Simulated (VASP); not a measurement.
# The cost of calculations on Sn7Si

The system is a crystal of composition Sn7Si. A run at the r²SCAN level (8 atoms, 6×6×6 k mesh) needed 17 min in VASP, with 1 MPI rank on an Intel Xeon.

Cell: 8 atoms, space group P-4m2, edges of 5.806, 5.806 and 6.397 Å, angles of 90°, 26.95 Å³ per atom. Single points with forces and stress, run with VASP 6.6.1. Settings: a 6×6×6 k mesh; no spin polarisation. Hardware for each run: 1 MPI rank on an Intel Xeon.

| Method | Basis | Gap (eV) | Pressure (GPa) | Largest force (eV/Å) | Wall time | Notes |
| --- | --- | --- | --- | --- | --- | --- |
| PBE | PAW (Si, Sn_d), 500 eV | none | −0.1 | 0.008 | 4.3 min | also fields on a grid |
| r²SCAN | PAW (Si, Sn_d), 550 eV | none | −1.5 | 0.072 | 17 min |  |

No ratio is drawn from the two times, since the runs differ in settings. The time of r²SCAN includes a first step with PBE, which took 5.4 min.

Each step of the r²SCAN run was launched with `mpirun -np 1 vasp_std > vasp.out`.

Times are wall-clock times, each measured once on a host shared with other jobs, which makes it rough. Results belong to these settings; their convergence is not shown here.
